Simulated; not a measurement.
# What PBE and CCSDT(Q) cost for Si2HO

Si2HO has 4 atoms, and is taken here with a charge of +1 and with spin multiplicity 1. A run at the CCSDT(Q)/cc-pVDZ level (55 basis functions) needed 3.1 min, on 1 thread of an Arm Neoverse V1. Every run below took under five minutes.

Neighbour distances: Si–O 1.62 to 1.67 Å, Si–H 1.54 Å. Single points, run with an electronic-structure code. Settings: cc-pVDZ (55 functions). Each one ran with 1 thread of an Arm Neoverse V1.

| Method | Energy (hartree) | Correlation energy (hartree) | Wall time | Notes |
| --- | --- | --- | --- | --- |
| LDA | −651.65260 | – | 2.6 s | unrestricted |
| PBE | −654.13700 | – | 6.5 s | unrestricted |
| r²SCAN | −654.41022 | – | 17 s | unrestricted |
| HF | −653.05057 | – | 1.8 s | unrestricted |
| B3LYP | −654.55233 | – | 3.1 s | unrestricted |
| PBE0 | −654.18103 | – | 3.9 s | unrestricted |
| ωB97M-V | −654.47064 | – | 11 s | unrestricted |
| B2PLYP | −654.20824 | – | 4.8 s | 11 frozen orbitals; unrestricted |
| MP2 | −653.36371 | −0.31314 | 1.8 s | 11 frozen orbitals; unrestricted |
| RPA@PBE | −653.56028 | −0.55035 | 10 s | 11 frozen orbitals; unrestricted |
| MRCISD+Q(8,8) | −653.41178 | – | 35 s | frozen core |
| CCSD(T) | −653.41222 | −0.36164 | 8.5 s | 11 frozen orbitals; unrestricted |
| CCSDT(Q) | −653.41469 | −0.36411 | 3.1 min | 11 frozen orbitals; unrestricted |

No ratio to PBE is drawn for the higher levels, because of different settings or searches for a lower state. ⟨S²⟩ of the unrestricted determinant reaches 0.27, against 0.00 for a pure spin state. CCSDT(Q) lies 2.47 millihartree below CCSD(T). The T1 diagnostic reaches 0.068, so coupled cluster is less dependable here than usual.

The CCSDT(Q) run was launched with `dft run in.yaml --threads 1 --pin off --events-out ev --progress --plain --max-ram 2393MiB`.

Each time is the wall time of a single run on a host shared with other jobs, which makes it rough. The times of the program are those of a development build of December 2026. Unless noted, its times include a search for a lower state from other starts. The results hold for the settings shown, and need not be converged.
